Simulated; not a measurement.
# CH6AlNSi: results and run times by method

CH6AlNSi has 10 atoms, and is taken here with a charge of −1 and with spin multiplicity 2. A run at the B2GP-PLYP/def2-mTZVP level (100 basis functions) needed 11 s, on 2 threads of an Arm Neoverse V1. Every run below took under a minute.

Neighbour distances include: Al–N 1.75 Å, Si–C 1.90 Å, C–N 1.25 Å, Si–H 1.48 to 1.49 Å. Single point, computed with an electronic-structure code. Settings: def2-mTZVP (100 functions); unrestricted; density fitting. B2GP-PLYP (12 frozen orbitals) took 11 s on 2 threads of an Arm Neoverse V1. Result: energy −627.88595 hartree.

Another geometry was used too. Neighbour distances include: Al–N 2.19 Å, Si–C 1.74 Å, C–N 1.01 Å, Si–H 1.15 to 1.73 Å. The geometry need not be a minimum. Single point with forces, computed with an electronic-structure code. Settings: def2-TZVPD (214 functions); unrestricted. B97 took 45 s on 2 threads of an Arm Neoverse V1. Result: energy −627.96360 hartree.

The B2GP-PLYP/def2-mTZVP run was launched with `dft run in.yaml --threads 2 --pin off --events-out ev --progress --plain --max-ram 4352MiB`.

Each time is the wall time of a single run on a host shared with other jobs, which makes it rough. The program was a development build of December 2026, and later builds may differ in speed. Unless noted, its times include a search for a lower state from other starts. Results belong to these settings; their convergence is not shown here.
